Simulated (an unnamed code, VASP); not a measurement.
How long does r²SCAN take for Ti?

The system is a crystal of composition Ti. A run at the r²SCAN level (12 atoms, 3×3×3 k mesh) took 25 min in VASP, with 1 MPI rank on an AMD EPYC 7R43 (Zen 3).

Cell: 12 atoms, space group R-3m, edges of 6.850 Å, angles of 58.1°, 18.11 Å³ per atom. Single points with forces and stress, run with VASP 6.6.1. Settings: a 3×3×3 k mesh; no spin polarisation.

Method  Basis                Gap (eV)  Pressure (GPa)  Largest force (eV/Å)  Wall time  Hardware                                           Notes
PBE     PAW (Ti_sv), 520 eV  none      25.7            2.766                 8.1 min    1 MPI rank, AMD EPYC 7R43 (Zen 3)                  also fields on a grid
PBEsol  PAW (Ti_sv), 550 eV  none      21.1            2.517                 7.6 min    4 MPI ranks, Intel Xeon Platinum 8375C (Ice Lake)
r²SCAN  PAW (Ti_sv), 520 eV  none      25.2            2.848                 25 min     1 MPI rank, AMD EPYC 7R43 (Zen 3)

No ratio to PBE is drawn for r²SCAN, since the runs differ in settings. The forces show that the atoms are well away from equilibrium. The time of r²SCAN includes a first step with PBE, which took 5.1 min. A busy host probably lengthened the run of PBE.

Starting cell: 1 atom, edges of 2.902, 2.902 and 2.908 Å, angles of 90°, 60.1° and 120°, 17.34 Å³ per atom. Relaxation of the atoms and part of the cell, run with the unnamed code. Settings: plane waves to 500 eV with PAW; a 12×12×14 k mesh; no spin polarisation. Result: relaxed volume 17.33 Å³/atom, no gap.

Each step of the r²SCAN (VASP) run was launched with:
    mpirun -np 1 vasp_std > vasp.out

Each time is the wall time of a single run on a shared host, where other jobs can slow it. The unnamed code was a development build of December 2026. The results hold for the settings shown, and need not be converged.
